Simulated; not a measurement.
# C2HLiSn: results and run times by method

C2HLiSn has 5 atoms, and is taken here as neutral and with spin multiplicity 1. A run at the r²SCAN-D4/def2-SVP level (68 basis functions) finished in 4.5 s, on 1 thread of an Intel Xeon at 2.5 GHz (Skylake/Cascade Lake). Every run below took under ten seconds.

Neighbour distances: Sn–C 2.02 Å, C–C 1.27 Å, Li–H 1.39 Å. No bond of normal length joins C2Sn and LiH, which come within 3.13 Å. Single points, run with an electronic-structure code. Each one ran with 1 thread of an Intel Xeon at 2.5 GHz (Skylake/Cascade Lake).

| Method | Basis | Energy (hartree) | Wall time | Notes |
| --- | --- | --- | --- | --- |
| r²SCAN-D4 | def2-SVP (68 functions) | −298.39082 | 4.5 s | no search from other starts; core potential |
| HF | STO-3G (43 functions) | −6045.75140 | 2.4 s |  |

No ratio is drawn from the two times, since the runs differ in settings. A busy host probably lengthened the run of r²SCAN-D4/def2-SVP.

The r²SCAN-D4/def2-SVP run was launched with `dft run input.yaml --threads 1 --pin off --max-ram 2610MiB --events-out events.jsonl --progress --plain --runs-dir runs`.

Each time is the wall time of a single run on a shared host, where other jobs can slow it. The program was a development build of December 2026, and later builds may differ in speed. Unless noted, its times include a search for a lower state from other starts. The results hold for the settings shown, and need not be converged.
